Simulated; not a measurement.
# The cost of calculations on C18H12

C18H12 (SMILES c1ccc2c(c1)ccc1ccc3ccccc3c12) has 30 atoms, and is taken here as neutral and with spin multiplicity 1. A run at the CCSD(T)/def2-SVP level (312 basis functions) needed 13 s, on one NVIDIA H100 GPU and 10 threads of an AMD EPYC 7R13 (Zen 3). Every run below took under a minute.

Neighbour distances: C–C 1.35 to 1.44 Å, C–H 1.08 Å. Single points, run with an electronic-structure code. Each one ran with one NVIDIA H100 GPU and 10 threads of an AMD EPYC 7R13 (Zen 3).

| Method | Basis | Energy (hartree) | Correlation energy (hartree) | HOMO–LUMO gap (eV) | Dipole (D) | Wall time | Notes |
| --- | --- | --- | --- | --- | --- | --- | --- |
| LDA | def2-TZVPP (726 functions) | −687.07993 | – | 2.96 | – | 2.9 s |  |
| BLYP-D4 | def2-TZVPP (726 functions) | −693.21631 | – | 2.97 | – | 2.7 s |  |
| B97M-V | def2-TZVPP (726 functions) | −693.48315 | – | 3.24 | – | 4.8 s |  |
| r²SCAN-D4 | def2-TZVPP (726 functions) | −693.03552 | – | 3.20 | 0.06 | 3.5 s | also forces |
| HSE06-D4 | def2-TZVPP (726 functions) | −692.58632 | – | 3.81 | – | 3.2 s |  |
| PBE0-D4 | def2-TZVPP (726 functions) | −692.62711 | – | 4.53 | – | 3.2 s |  |
| ωB97X-V | def2-TZVPP (726 functions) | −693.21829 | – | 8.28 | – | 4.0 s |  |
| B2PLYP | def2-TZVPP (726 functions) | −692.81018 | – | – | – | 5.5 s | 18 frozen orbitals |
| MP2 | def2-TZVPP (726 functions) | −691.68582 | −2.80629 | – | – | 4.1 s | 18 frozen orbitals |
| RPA@PBE | def2-TZVPP (726 functions) | −693.08938 | −4.36039 | – | – | 5.5 s | 18 frozen orbitals |
| CCSD(T) | def2-SVP (312 functions) | −690.64694 | −2.50687 | – | – | 13 s | 18 frozen orbitals |

No ratio to LDA/def2-TZVPP is drawn for the higher levels, because of different settings or a GPU on a shared host.

The CCSD(T)/def2-SVP run was launched with `dft run in.yaml --threads 10 --pin off --events-out ev --progress --plain --max-ram 110592MiB --backend cuda --devices 0, --max-vram 75GiB`.

Each time is the wall time of a single run on a host shared with other jobs, which makes it rough. The program was a development build of December 2026, and later builds may differ in speed. Unless noted, its times include a search for a lower state from other starts. Results belong to these settings; their convergence is not shown here.
